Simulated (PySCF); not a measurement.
The cost of calculations on Y2S3

Y2S3 has 5 atoms, and is taken here as neutral and with spin multiplicity 1. A run at the ωB97X level (116 basis functions) needed 9.0 s in PySCF, on 2 threads of an Arm Neoverse V1, building on an earlier run. Every run below took under ten seconds.

Neighbour distances: Y–Y 4.68 Å, Y–S 2.32 to 2.55 Å. Single points with forces, computed with PySCF 2.14.0. Settings: Y def2-SVP with ECP28, S def2-SVP (116 functions); density fitting; started from an earlier run. Each run used 2 threads of an Arm Neoverse V1.

Method  Energy (hartree)  HOMO–LUMO gap (eV)  Dipole (D)  Wall time
BLYP    −1270.94539       1.33                10.88       6.8 s
BP86    −1271.25085       1.69                11.21       6.5 s
r²SCAN  −1270.97810       2.08                12.25       7.5 s
ωB97X   −1270.98777       6.83                13.46       9.0 s

No ratio to BLYP is drawn for r²SCAN or ωB97X, because of a start from an earlier run.

The ωB97X run was launched with:
    OMP_NUM_THREADS=2 python run.py

Each time is the wall time of a single run on a host shared with other jobs, which makes it rough. The results hold for the settings shown, and need not be converged.
